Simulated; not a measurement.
How long does CCSD(T) take for NaO?

NaO has 2 atoms, and is taken here with a charge of +1 and with spin multiplicity 5, which need not be its ground state. A run at the CCSD(T)/def2-QZVPP level (115 basis functions) finished in 3.0 s, on 4 threads of an Arm Neoverse V1. Every run below took under a minute.

Neighbour distances: Na–O 2.52 Å. Single points, computed with an electronic-structure code.

Method    Basis                       Energy (hartree)  Correlation energy (hartree)  Wall time  Hardware                    Notes
LDA       cc-pVDZ (32 functions)      −235.40361        –                             0.42 s     1 thread, Arm Neoverse V1   unrestricted
PBE       cc-pVDZ (32 functions)      −236.62190        –                             1.3 s      1 thread, Arm Neoverse V1   unrestricted
r²SCAN    cc-pVDZ (32 functions)      −236.76337        –                             2.8 s      1 thread, Arm Neoverse V1   unrestricted; also forces
HF        cc-pVDZ (32 functions)      −236.18543        –                             0.72 s     1 thread, Arm Neoverse V1   unrestricted
B3LYP     cc-pVDZ (32 functions)      −236.83295        –                             1.2 s      1 thread, Arm Neoverse V1   unrestricted
r²SCAN0   cc-pVDZ (32 functions)      −236.75969        –                             2.4 s      1 thread, Arm Neoverse V1   unrestricted
ωB97M-V   cc-pVDZ (32 functions)      −236.79402        –                             7.0 s      1 thread, Arm Neoverse V1   unrestricted; also forces
B2PLYP    cc-pVDZ (32 functions)      −236.66049        –                             1.4 s      1 thread, Arm Neoverse V1   6 frozen orbitals; unrestricted
RPA@PBE   cc-pVDZ (32 functions)      −236.33992        −0.15872                      0.96 s     1 thread, Arm Neoverse V1   6 frozen orbitals; unrestricted
CCSD(T)   cc-pVDZ (32 functions)      −236.27431        −0.08887                      0.91 s     1 thread, Arm Neoverse V1   6 frozen orbitals; unrestricted; also forces
CCSD(T)   def2-QZVPP (115 functions)  −236.34246        −0.12718                      3.0 s      4 threads, Arm Neoverse V1  6 frozen orbitals; unrestricted
CCSDT     cc-pVDZ (32 functions)      −236.27429        −0.09294                      5.5 s      1 thread, Arm Neoverse V1   6 frozen orbitals; restricted open-shell; also forces
CCSDT(Q)  cc-pVDZ (32 functions)      −236.27444        −0.08900                      2.4 s      1 thread, Arm Neoverse V1   6 frozen orbitals; unrestricted
full CI   cc-pVDZ (32 functions)      −236.27419        –                             22 s       1 thread, Arm Neoverse V1   6 frozen orbitals; restricted open-shell

No ratio to PBE/cc-pVDZ is drawn for the higher levels, because of different hardware or settings or searches for a lower state. CCSDT(Q)/cc-pVDZ lies 0.13 millihartree below CCSD(T)/cc-pVDZ.

The CCSD(T)/def2-QZVPP run was launched with:
    dft run in.yaml --threads 4 --pin off --events-out ev --progress --plain --max-ram 9574MiB

Times are wall-clock times, each measured once on a host shared with other jobs, which makes it rough. The times of the program are those of a development build of December 2026. Unless noted, its times include a search for a lower state from other starts. Results belong to these settings; their convergence is not shown here.
